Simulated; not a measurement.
How long does r²SCAN take for CaZn2P2?

The system is a crystal of composition CaZn2P2. A relaxation of cell and atoms at the r²SCAN+rVV10 level (5 atoms, 8×8×8 k mesh) finished in 78 s, on 2 threads of an Intel Xeon 6975P-C (Granite Rapids). Every run below took under five minutes.

Starting cell: 5 atoms, space group R-3m, edges of 7.771 Å, angles of 29.4°, 20.06 Å³ per atom. Relaxation of cell and atoms, run with an electronic-structure code. Further output: fields on a grid. Settings: plane waves to 500 eV with PAW; an 8×8×8 k mesh; no spin polarisation. r²SCAN+rVV10 took 78 s on 2 threads of an Intel Xeon 6975P-C (Granite Rapids). Result: relaxed volume 20.49 Å³/atom, gap 0.29 eV.

Starting cell: 5 atoms, space group R-3m, edges of 7.652 Å, angles of 30.2°, 20.06 Å³ per atom. Relaxation of cell and atoms, run with an electronic-structure code. Settings: plane waves to 420 eV with PAW; a 12×12×12 k mesh; no spin polarisation. PBE took 73 s on 1 thread of an Intel Xeon 6975P-C (Granite Rapids). Result: relaxed volume 20.04 Å³/atom, gap 0.19 eV.

The r²SCAN+rVV10 run was launched with:
    dft run input.yaml --threads 2 --pin off --max-ram 2211MiB --backend cpu --events-out ev --progress --plain --runs-dir out

Each time is the wall time of a single run on a shared host, where other jobs can slow it. The program was a development build of December 2026, and later builds may differ in speed. Gaps are read on the k mesh, which can miss the band edges. Results belong to these settings; their convergence is not shown here.
